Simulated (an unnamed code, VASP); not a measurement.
# How long does HSE06 take for Al4Sb3N?

The system is a crystal of composition Al4Sb3N. A run at the HSE06 level (8 atoms, 4×2×4 k mesh) took 2.1 min in the unnamed code, on 4 threads of an Arm Neoverse V2.

Cell: 8 atoms, space group Pmm2, edges of 4.021, 8.297 and 5.548 Å, angles of 90°, 23.14 Å³ per atom. Single points with forces, stress and bands on a path, computed with the unnamed code. Settings: no spin polarisation. Each run used 4 threads of an Arm Neoverse V2.
- PBE (plane waves to 420 eV with PAW; 6×4×6 mesh): 17 s; no gap, pressure 1.4 GPa, largest force 0.224 eV/Å
- r²SCAN (plane waves to 500 eV with PAW; 6×4×6 mesh; also fields on a grid): 19 s; no gap, pressure 0.0 GPa, largest force 0.030 eV/Å
- HSE06 (plane waves to 420 eV with PAW; 4×2×4 mesh; also fields on a grid): 2.1 min; no gap, pressure −0.3 GPa, largest force 0.051 eV/Å

No ratio to PBE is drawn for r²SCAN or HSE06, since the runs differ in settings.

Starting cell: 8 atoms, space group Pmm2, edges of 4.034, 8.360 and 5.586 Å, angles of 90°, 23.55 Å³ per atom. Relaxation of cell and atoms, computed with VASP 6.6.1. Settings: plane waves to 660 eV with PAW (Al, N, Sb); a 6×4×4 k mesh; no spin polarisation. r²SCAN result: relaxed volume 23.17 Å³/atom, no gap.

The HSE06 run was launched with `dft run input.yaml --threads 4 --pin off --max-ram 6451MiB --backend cpu --events-out ev --progress --plain --runs-dir out`.

Times are wall-clock times, each measured once on a host shared with other jobs, which makes it rough. The times of the unnamed code are those of a development build of December 2026. The results hold for the settings shown, and need not be converged.
